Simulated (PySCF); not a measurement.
# Timings for LaN3H6: BP86 and CAM-B3LYP

LaN3H6 has 10 atoms, and is taken here as neutral and with spin multiplicity 1. A run at the CAM-B3LYP-D3(BJ)/def2-TZVP level (169 basis functions) took 5.2 s in PySCF, on 1 thread of an Arm Neoverse V2.

Neighbour distances: La–N 2.23 to 2.69 Å, La–H 2.91 to 2.92 Å, N–H 1.02 to 1.03 Å. Single points, run with PySCF 2.14.0 (with in-house routines). Settings: density fitting; core potential. Hardware for each run: 1 thread of an Arm Neoverse V2.

| Method | Basis | Energy (hartree) | HOMO–LUMO gap (eV) | Dipole (D) | Wall time |
| --- | --- | --- | --- | --- | --- |
| BP86-D3(BJ) | ma-def2-SVP (120 functions) | −199.48880 | 2.05 | 2.78 | 5.5 s |
| CAM-B3LYP-D3(BJ) | def2-TZVP (169 functions) | −199.48053 | 5.69 | 2.75 | 5.2 s |

No cost ratio is given, since the runs differ in settings.

Each time is the wall time of a single run on a shared host, where other jobs can slow it. Results belong to these settings; their convergence is not shown here.
